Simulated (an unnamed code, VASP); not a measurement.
# InSi15C15: results and run times by method

The system is a supercell of composition InSi15C15 with a charge of +2 per cell. A run at the PBE0 level (31 atoms, 1×1×1 k mesh) needed 90 s in VASP, on one NVIDIA H100 GPU and 1 MPI rank on an AMD EPYC 7R13 (Zen 3).

Cell: 31 atoms, edges of 7.586 Å, angles of 109.5°, 10.84 Å³ per atom. Single points with forces, stress and populations, computed with VASP 6.6.1. Settings: plane waves to 520 eV with PAW (C, In_d, Si); a 1×1×1 k mesh; spin-polarised; total moment held.
- PBE: 92 s with 1 MPI rank on an AMD EPYC (Zen 5); largest force 0.018 eV/Å, net moment 1.00 μB
- PBE0 (PRECFOCK = Fast): 90 s on one NVIDIA H100 GPU and 1 MPI rank on an AMD EPYC 7R13 (Zen 3); largest force 0.246 eV/Å, net moment 1.00 μB

No ratio is drawn from the two times, since the runs differ in hardware and settings. The time of PBE0 includes a first step with PBE, which took 38 s.

Another structure of this composition: 31 atoms, edges of 6.188, 6.188 and 10.129 Å, angles of 90°, 90° and 120°, 10.83 Å³ per atom. Single points with forces, computed with the unnamed code. Settings: spin-polarised; total moment held. Hardware for each run: 8 threads of an Arm Neoverse V1.
- PBE (plane waves to 420 eV with PAW (an earlier set); 2×2×2 shifted mesh): no gap, largest force 0.785 eV/Å, net moment 1.00 μB
- r²SCAN (plane waves to 500 eV with PAW (an earlier set); 1×1×1 shifted mesh): gap 0.39 eV, largest force 0.107 eV/Å, net moment 1.00 μB

Each step of the PBE0 run was launched with `mpirun -np 1 vasp_gam > vasp.out`.

Times are wall-clock times, each measured once on a shared host, where other jobs can slow it. Other jobs may have used the GPU too. Gaps lie between the cell's highest filled and lowest empty level on the k mesh. The 1×1×1 and 2×2×2 meshes are coarse, and a denser one would cost more. Results belong to these settings; their convergence is not shown here.
